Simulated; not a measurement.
# Timings for CH5CaN: HF and r²SCAN

CH5CaN has 8 atoms, and is taken here as neutral and with spin multiplicity 1. A run at the r²SCAN-D4/def2-SVP level (77 basis functions) took 4.2 s, on 1 thread of an AMD EPYC (Zen 3). Every run below took under ten seconds.

Neighbour distances: Ca–N 2.69 Å, C–N 1.14 Å, Ca–H 1.77 to 1.78 Å, C–H 1.06 Å. No bond of normal length joins CH3CaN, H and H, which come within 0.82 Å. Single points, run with an electronic-structure code. Each one ran with 1 thread of an AMD EPYC (Zen 3).
- r²SCAN-D4 (def2-SVP, 77 functions; no search from other starts): 4.2 s; energy −773.05300 hartree
- HF (STO-3G, 28 functions): 0.66 s; energy −763.79119 hartree

No ratio is drawn from the two times, since the runs differ in settings.

The r²SCAN-D4/def2-SVP run was launched with `dft run input.yaml --threads 1 --pin off --max-ram 2610MiB --events-out events.jsonl --progress --plain --runs-dir runs`.

Times are wall-clock times, each measured once on a host shared with other jobs, which makes it rough. The times of the program are those of a development build of December 2026. Unless noted, its times include a search for a lower state from other starts. The results hold for the settings shown, and need not be converged.
